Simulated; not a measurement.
# What HF and r²SCAN cost for C6H9P

C6H9P (SMILES P#CC1CCCC1) has 16 atoms, and is taken here as neutral and with spin multiplicity 1. A run at the r²SCAN-D4/def2-SVP level (147 basis functions) needed 2.2 s, on 4 threads of an Arm Neoverse V1.

Neighbour distances: C–P 1.55 Å, C–C 1.44 to 1.54 Å, C–H 1.09 to 1.10 Å. Single points, computed with an electronic-structure code. Each run used 4 threads of an Arm Neoverse V1.
- r²SCAN-D4 (def2-SVP, 147 functions; no search from other starts): 2.2 s; energy −574.91887 hartree
- HF (STO-3G, 48 functions): 0.22 s; energy −566.54710 hartree

No ratio is drawn from the two times, since the runs differ in settings.

The r²SCAN-D4/def2-SVP run was launched with `dft run input.yaml --threads 4 --pin off --max-ram 7830MiB --events-out events.jsonl --progress --plain --runs-dir runs`.

Each time is the wall time of a single run on a host shared with other jobs, which makes it rough. The times of the program are those of a development build of December 2026. Unless noted, its times include a search for a lower state from other starts. The results hold for the settings shown, and need not be converged.
